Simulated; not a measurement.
# C5H6N2O2 at 2 levels of theory: results, times and hardware

C5H6N2O2 (SMILES COc1cc(C=O)n[nH]1) has 15 atoms, and is taken here as neutral and with spin multiplicity 1. A run at the r²SCAN-D4/def2-SVP level (156 basis functions) took 5.7 s, on 2 threads of an Arm Neoverse V1.

Neighbour distances include: C–O 1.20 to 1.41 Å, N–N 1.32 Å, C–N 1.33 to 1.36 Å, C–C 1.38 to 1.46 Å. Single points, run with an electronic-structure code. Hardware for each run: 2 threads of an Arm Neoverse V1.

| Method | Basis | Energy (hartree) | HOMO–LUMO gap (eV) | Wall time | Notes |
| --- | --- | --- | --- | --- | --- |
| r²SCAN-D4 | def2-SVP (156 functions) | −453.46819 | 3.73 | 5.7 s | no search from other starts |
| HF | STO-3G (51 functions) | −445.61737 | – | 0.42 s |  |

No cost ratio is given, since the runs differ in settings.

The r²SCAN-D4/def2-SVP run was launched with `dft run input.yaml --threads 2 --pin off --max-ram 5220MiB --events-out events.jsonl --progress --plain --runs-dir runs`.

Each time is the wall time of a single run on a host shared with other jobs, which makes it rough. The program was a development build of December 2026, and later builds may differ in speed. Unless noted, its times include a search for a lower state from other starts. The results hold for the settings shown, and need not be converged.
